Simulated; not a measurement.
# Timings for GeNH3OF: r²SCAN, CCSD(T) and more

GeNH3OF (SMILES [NH3+][O][Ge][F]) has 7 atoms, and is taken here with a charge of +1 and with spin multiplicity 1. A run at the CCSD(T)/def2-TZVP level (159 basis functions) needed 40 s, on 2 threads of an Intel Xeon Platinum 8259CL (Cascade Lake). Every run below took under a minute.

Neighbour distances: Ge–F 1.77 Å, Ge–O 1.89 Å, N–O 1.39 Å, N–H 1.03 to 1.05 Å. Single points, run with an electronic-structure code. Hardware for each run: 2 threads of an Intel Xeon Platinum 8259CL (Cascade Lake).

| Method | Basis | Energy (hartree) | Correlation energy (hartree) | HOMO–LUMO gap (eV) | Wall time | Notes |
| --- | --- | --- | --- | --- | --- | --- |
| PBE0 | def2-TZVPD (198 functions) | −2307.98059 | – | 6.82 | 6.0 s | also forces |
| CCSD(T) | def2-TZVP (159 functions) | −2306.68795 | −0.95876 | – | 40 s | 12 frozen orbitals |

No ratio is drawn from the two times, since the runs differ in settings.

Another geometry was used too. Neighbour distances: Ge–F 1.81 Å, Ge–O 1.93 Å, N–O 1.40 Å, N–H 1.04 Å. Single point, computed with an electronic-structure code. Settings: def2-SVP (89 functions); no search from other starts. r²SCAN-D4 took 1.2 s on 2 threads of an Intel Xeon Platinum 8259CL (Cascade Lake). Result: energy −2307.81071 hartree, HOMO–LUMO gap 5.04 eV.

The CCSD(T)/def2-TZVP run was launched with `dft run input.yaml --threads 2 --pin off --max-ram 4350MiB --events-out events.jsonl --progress --plain --runs-dir runs`.

Each time is the wall time of a single run on a host shared with other jobs, which makes it rough. The program was a development build of December 2026, and later builds may differ in speed. Unless noted, its times include a search for a lower state from other starts. Results belong to these settings; their convergence is not shown here.
